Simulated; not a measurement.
# WMo17S36 at 3 levels of theory: results, times and hardware

The system is a supercell of composition WMo17S36 with a charge of −1 per cell. A run at the HSE06 level (54 atoms, 1×1×1 shifted k mesh) needed 14 min, on 8 threads of an Arm Neoverse V1, building on an earlier run.

Cell: 54 atoms, edges of 9.367, 9.367 and 12.083 Å, angles of 90°, 90° and 120°, 17.00 Å³ per atom. Single points with forces, computed with an electronic-structure code. Settings: a 1×1×1 shifted k mesh; spin-polarised; total moment held. Each one ran with 8 threads of an Arm Neoverse V1.

| Method | Basis | Gap (eV) | Largest force (eV/Å) | Net moment (μB) | Wall time | Notes |
| --- | --- | --- | --- | --- | --- | --- |
| PBE | PAW (an earlier set), 550 eV | 0.02 | 0.024 | 1.00 | 42 s |  |
| r²SCAN | PAW (an earlier set), 500 eV | 0.03 | 0.254 | 1.00 | 85 s |  |
| HSE06 | PAW (an earlier set), 420 eV | – | 0.569 | – | 14 min | started from an earlier run; also populations, field gradients and analysis of states |

No ratio to PBE is drawn for r²SCAN or HSE06, since the runs differ in settings. At one k point in this cell, the results of HSE06 may be off.

The HSE06 run was launched with `dft run input.yaml --threads 8 --pin off --max-ram 18841MiB --backend cpu --events-out ev --progress --plain --runs-dir out`.

Each time is the wall time of a single run on a host shared with other jobs, which makes it rough. The times of the program are those of a development build of December 2026. With spin, its times can include a search for a lower state. Gaps lie between the cell's highest filled and lowest empty level on the k mesh. The 1×1×1 mesh is coarse, and a denser one would cost more. The results hold for the settings shown, and need not be converged.
